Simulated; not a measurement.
# How long does r²SCAN take for In2SiH3F?

In2SiH3F has 7 atoms, and is taken here as neutral and with spin multiplicity 1. A run at the r²SCAN-D4/def2-SVP level (99 basis functions) needed 11 s, on 1 thread of an Intel Xeon at 2.5 GHz (Skylake/Cascade Lake). Every run below took under a minute.

Neighbour distances: In–Si 3.08 Å, In–F 2.38 to 2.39 Å, Si–H 1.50 to 1.51 Å. No bond of normal length joins In2SiH2F and H, which come within 2.38 Å. Single points, run with an electronic-structure code. Hardware for each run: 1 thread of an Intel Xeon at 2.5 GHz (Skylake/Cascade Lake).

| Method | Basis | Energy (hartree) | HOMO–LUMO gap (eV) | Wall time | Notes |
| --- | --- | --- | --- | --- | --- |
| r²SCAN-D4 | def2-SVP (99 functions) | −771.31351 | 2.91 | 11 s | no search from other starts; core potential |
| HF | STO-3G (71 functions) | −11750.91722 | – | 8.8 s |  |

No ratio is drawn from the two times, since the runs differ in settings. A busy host probably lengthened the runs of r²SCAN-D4/def2-SVP and HF/STO-3G.

The r²SCAN-D4/def2-SVP run was launched with `dft run input.yaml --threads 1 --pin off --max-ram 2610MiB --events-out events.jsonl --progress --plain --runs-dir runs`.

Times are wall-clock times, each measured once on a host shared with other jobs, which makes it rough. The times of the program are those of a development build of December 2026. Unless noted, its times include a search for a lower state from other starts. The results hold for the settings shown, and need not be converged.
